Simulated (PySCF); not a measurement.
# Timings for C6H5FO: KT3, PBE0 and more

C6H5FO (SMILES Oc1ccc(F)cc1) has 13 atoms, and is taken here as neutral and with spin multiplicity 1. An NMR calculation at the PBE0/pcSseg-2 level (358 basis functions) needed 57 s in PySCF, on 1 thread of an Arm Neoverse V2.

Neighbour distances include: C–F 1.34 Å, C–O 1.36 Å, C–C 1.38 to 1.39 Å, O–H 0.96 Å. NMR calculations, computed with PySCF 2.14.0 (with in-house routines). Settings: pcSseg-2 (358 functions); density fitting. Hardware for each run: 1 thread of an Arm Neoverse V2.

| Method | Mean C shielding (ppm) | Mean H shielding (ppm) | HOMO–LUMO gap (eV) | Wall time | Notes |
| --- | --- | --- | --- | --- | --- |
| KT3 | 56.1 | 25.45 | 4.06 | 73 s |  |
| B97-2 | 49.9 | 25.25 | 5.65 | 55 s |  |
| PBE0 | 47.9 | 25.08 | 5.92 | 57 s | also field gradients |
| ωB97X-D | 46.3 | 25.17 | 9.40 | 72 s |  |

On like hardware and at like settings, ωB97X-D took about as long as KT3. No ratio to KT3 is drawn for PBE0, since the runs differ in settings.

Times are wall-clock times, each measured once on a host shared with other jobs, which makes it rough. The results hold for the settings shown, and need not be converged.
